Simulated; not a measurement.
# BSi2H3O at 2 levels of theory: results, times and hardware

BSi2H3O (SMILES [BH2-]1[O+]=[Si]=[SiH]1) has 7 atoms, and is taken here as neutral and with spin multiplicity 1. A run at the r²SCAN-D4/def2-SVP level (79 basis functions) finished in 1.4 s, on 2 threads of an Arm Neoverse V1.

Neighbour distances include: Si–Si 2.30 Å, Si–O 1.62 Å, B–Si 2.10 Å, B–O 1.41 Å. Single points, run with an electronic-structure code. Each one ran with 2 threads of an Arm Neoverse V1.
- r²SCAN-D4 (def2-SVP, 79 functions; no search from other starts): 1.4 s; energy −680.43598 hartree
- HF (STO-3G, 31 functions): 0.12 s; energy −671.10416 hartree

No cost ratio is given, since the runs differ in settings.

The r²SCAN-D4/def2-SVP run was launched with `dft run input.yaml --threads 2 --pin off --max-ram 4350MiB --events-out events.jsonl --progress --plain --runs-dir runs`.

Times are wall-clock times, each measured once on a host shared with other jobs, which makes it rough. The program was a development build of December 2026, and later builds may differ in speed. Unless noted, its times include a search for a lower state from other starts. Results belong to these settings; their convergence is not shown here.
